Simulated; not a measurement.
# C3H2FGa: results and run times by method

C3H2FGa (SMILES C=C=[C-][Ga+][F]) has 7 atoms, and is taken here as neutral and with spin multiplicity 3, which need not be its ground state. A run at the CCSD(T)/def2-SVP level (98 basis functions) finished in 35 s, on 2 threads of an Intel Xeon Platinum 8259CL (Cascade Lake). Every run below took under a minute.

Neighbour distances: Ga–F 1.76 Å, Ga–C 1.92 Å, C–C 1.25 to 1.36 Å, C–H 1.09 Å. Single points, computed with an electronic-structure code. Settings: unrestricted. Each one ran with 2 threads of an Intel Xeon Platinum 8259CL (Cascade Lake).
- MP2 (def2-TZVPP, 200 functions; 13 frozen orbitals): 10 s; energy −2138.34835 hartree, correlation energy −0.85702 hartree
- CCSD(T) (def2-SVP, 98 functions; 13 frozen orbitals): 35 s; energy −2137.74992 hartree, correlation energy −0.76492 hartree

No cost ratio is given, since the runs differ in settings. ⟨S²⟩ of the unrestricted determinant reaches 2.29, against 2.00 for a pure spin state.

Another geometry was used too. Neighbour distances: Ga–F 1.80 Å, Ga–C 2.07 Å, C–C 1.24 to 1.35 Å, C–H 1.08 Å. Single point, computed with an electronic-structure code. Settings: def2-SVP (98 functions); unrestricted; no search from other starts. r²SCAN-D4 took 3.6 s on 2 threads of an Intel Xeon Platinum 8259CL (Cascade Lake). Result: energy −2139.59319 hartree.

The CCSD(T)/def2-SVP run was launched with `dft run input.yaml --threads 2 --pin off --max-ram 4350MiB --events-out events.jsonl --progress --plain --runs-dir runs`.

Times are wall-clock times, each measured once on a shared host, where other jobs can slow it. The program was a development build of December 2026, and later builds may differ in speed. Unless noted, its times include a search for a lower state from other starts. The results hold for the settings shown, and need not be converged.
